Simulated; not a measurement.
# What r²SCAN and CCSD(T) cost for C6H9B

C6H9B (SMILES BC(C=C)=CC=C) has 16 atoms, and is taken here as neutral and with spin multiplicity 1. A run at the CCSD(T)/def2-SVP level (143 basis functions) needed 1.7 min, on 2 threads of an AMD EPYC (Zen 3). Every run below took under five minutes.

Neighbour distances: C–C 1.35 to 1.47 Å, B–C 1.55 Å, C–H 1.10 Å, B–H 1.22 Å. Single points, run with an electronic-structure code. Each run used 2 threads of an AMD EPYC (Zen 3).

| Method | Basis | Energy (hartree) | Correlation energy (hartree) | Wall time | Notes |
| --- | --- | --- | --- | --- | --- |
| MP2 | def2-TZVPP (343 functions) | −258.21198 | −1.06448 | 45 s | 7 frozen orbitals |
| CCSD(T) | def2-SVP (143 functions) | −257.85600 | −0.98839 | 1.7 min | 7 frozen orbitals |

No ratio is drawn from the two times, since the runs differ in settings.

Another geometry was used too. Neighbour distances: C–C 1.33 to 1.46 Å, B–C 1.55 Å, C–H 1.08 Å, B–H 1.17 Å. Single point, run with an electronic-structure code. Settings: def2-SVP (143 functions); no search from other starts. r²SCAN-D4 took 6.6 s on 2 threads of an AMD EPYC (Zen 3). Result: energy −258.46303 hartree, HOMO–LUMO gap 2.88 eV.

The CCSD(T)/def2-SVP run was launched with `dft run input.yaml --threads 2 --pin off --max-ram 5220MiB --events-out events.jsonl --progress --plain --runs-dir runs`.

Times are wall-clock times, each measured once on a host shared with other jobs, which makes it rough. The program was a development build of December 2026, and later builds may differ in speed. Unless noted, its times include a search for a lower state from other starts. Results belong to these settings; their convergence is not shown here.
